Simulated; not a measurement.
# What PBE and HSE06 cost for Ga15CN16

The system is a supercell of composition Ga15CN16. A run at the HSE06 level (32 atoms, 1×1×1 shifted k mesh) took 50 s, on 8 threads of an Intel Xeon 6975P-C (Granite Rapids), building on an earlier run. Every run below took under a minute.

Cell: 32 atoms, edges of 6.437, 6.437 and 10.487 Å, angles of 90°, 90° and 120°, 11.76 Å³ per atom. Single points with forces, computed with an electronic-structure code. Settings: a 1×1×1 shifted k mesh; spin-polarised; total moment held. Each run used 8 threads of an Intel Xeon 6975P-C (Granite Rapids).

| Method | Basis | Gap (eV) | Largest force (eV/Å) | Net moment (μB) | Wall time | Notes |
| --- | --- | --- | --- | --- | --- | --- |
| PBE | PAW (an earlier set), 550 eV | 1.03 | 0.008 | 1.00 | 4.2 s |  |
| r²SCAN | PAW (an earlier set), 500 eV | 1.62 | 0.464 | 1.00 | 6.6 s |  |
| HSE06 | PAW (an earlier set), 420 eV | 2.43 | 0.327 | 1.00 | 50 s | started from an earlier run; also populations, field gradients and analysis of states |

No ratio to PBE is drawn for r²SCAN or HSE06, since the runs differ in settings. At one k point in this cell, the results of HSE06 may be off.

The HSE06 run was launched with `dft run input.yaml --threads 8 --pin off --max-ram 18841MiB --backend cpu --events-out ev --progress --plain --runs-dir out`.

Each time is the wall time of a single run on a host shared with other jobs, which makes it rough. The times of the program are those of a development build of December 2026. With spin, its times can include a search for a lower state. Gaps lie between the cell's highest filled and lowest empty level on the k mesh. The 1×1×1 mesh is coarse, and a denser one would cost more. The results hold for the settings shown, and need not be converged.
